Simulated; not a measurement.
# What PBE and HSE06 cost for NiSi53

The system is a supercell of composition NiSi53 with a charge of −1 per cell. A run at the HSE06 level (54 atoms, 1×1×1 shifted k mesh) finished in 7.9 min, on 8 threads of an AMD EPYC 7R43 (Zen 3), building on an earlier run. Every run below took under ten minutes.

Cell: 54 atoms, edges of 11.603 Å, angles of 60°, 20.46 Å³ per atom. Single points with forces, computed with an electronic-structure code. Settings: spin-polarised; total moment held. Hardware for each run: 8 threads of an AMD EPYC 7R43 (Zen 3).
- PBE (plane waves to 420 eV with PAW (an earlier set); 2×2×2 shifted mesh; started from an earlier run; also populations, field gradients and analysis of states): 53 s; no gap, largest force 0.077 eV/Å, net moment 1.00 μB
- r²SCAN (plane waves to 500 eV with PAW (an earlier set); 2×2×2 shifted mesh): 2.1 min; no gap, largest force 0.107 eV/Å, net moment 1.00 μB
- HSE06 (plane waves to 420 eV with PAW (an earlier set); 1×1×1 shifted mesh; started from an earlier run; also populations, field gradients and analysis of states): 7.9 min; largest force 0.675 eV/Å

No ratio to PBE is drawn for r²SCAN or HSE06, since the runs differ in settings. At one k point in this cell, the results of HSE06 may be off.

The HSE06 run was launched with `dft run input.yaml --threads 8 --pin off --max-ram 18841MiB --backend cpu --events-out ev --progress --plain --runs-dir out`.

Each time is the wall time of a single run on a host shared with other jobs, which makes it rough. The program was a development build of December 2026, and later builds may differ in speed. With spin, its times can include a search for a lower state. Some runs may not have reached the lowest state. Results belong to these settings; their convergence is not shown here.
